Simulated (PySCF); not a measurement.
# What ωB97X and PBE0 cost for C5H8N2O

C5H8N2O (SMILES COCc1c[nH]cn1) has 16 atoms, and is taken here as neutral and with spin multiplicity 1. A TDDFT calculation at the PBE0/def2-SVPD level (227 basis functions) finished in 35 s in PySCF, on 1 thread of an Intel Xeon Platinum 8488C (Sapphire Rapids). Every run below took under a minute.

Neighbour distances include: C–O 1.41 Å, C–N 1.30 to 1.37 Å, C–C 1.37 to 1.50 Å, N–H 1.01 Å. TDDFT calculations with polarisability, run with PySCF 2.14.0 (with in-house routines). Settings: def2-SVPD (227 functions); density fitting. Each run used 1 thread of an Intel Xeon Platinum 8488C (Sapphire Rapids).

| Method | Lowest singlet excitation (eV) | HOMO–LUMO gap (eV) | Wall time | Notes |
| --- | --- | --- | --- | --- |
| PBE0 | 6.04 | 7.09 | 35 s | 6 singlets and 2 triplets |
| ωB97X | 6.84 | 11.38 | 33 s | 6 singlets; Tamm–Dancoff |

No ratio is drawn from the two times, since the runs differ in settings.

Times are wall-clock times, each measured once on a host shared with other jobs, which makes it rough. Results belong to these settings; their convergence is not shown here.
